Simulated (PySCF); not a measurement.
# The cost of calculations on C5H7N

C5H7N (SMILES [H]N=CC(C)=C=C) has 13 atoms, and is taken here as neutral and with spin multiplicity 1. A TDDFT calculation at the PBE0/def2-SVPD level (176 basis functions) needed 15 s in PySCF, on 1 thread of an Intel Xeon Platinum 8488C (Sapphire Rapids). Every run below took under a minute.

Neighbour distances: C–N 1.26 Å, C–C 1.29 to 1.50 Å, N–H 1.02 Å, C–H 1.08 to 1.10 Å. TDDFT calculations with polarisability, run with PySCF 2.14.0 (with in-house routines). Settings: def2-SVPD (176 functions); density fitting. Hardware for each run: 1 thread of an Intel Xeon Platinum 8488C (Sapphire Rapids).

| Method | Lowest singlet excitation (eV) | HOMO–LUMO gap (eV) | Wall time | Notes |
| --- | --- | --- | --- | --- |
| B97-2 | 4.80 | 5.96 | 18 s | 6 singlets and 5 triplets; continuum solvent, acetonitrile |
| PBE0 | 4.72 | 6.26 | 15 s | 6 singlets and 2 triplets |

No cost ratio is given, since the runs differ in settings.

Times are wall-clock times, each measured once on a shared host, where other jobs can slow it. The results hold for the settings shown, and need not be converged.
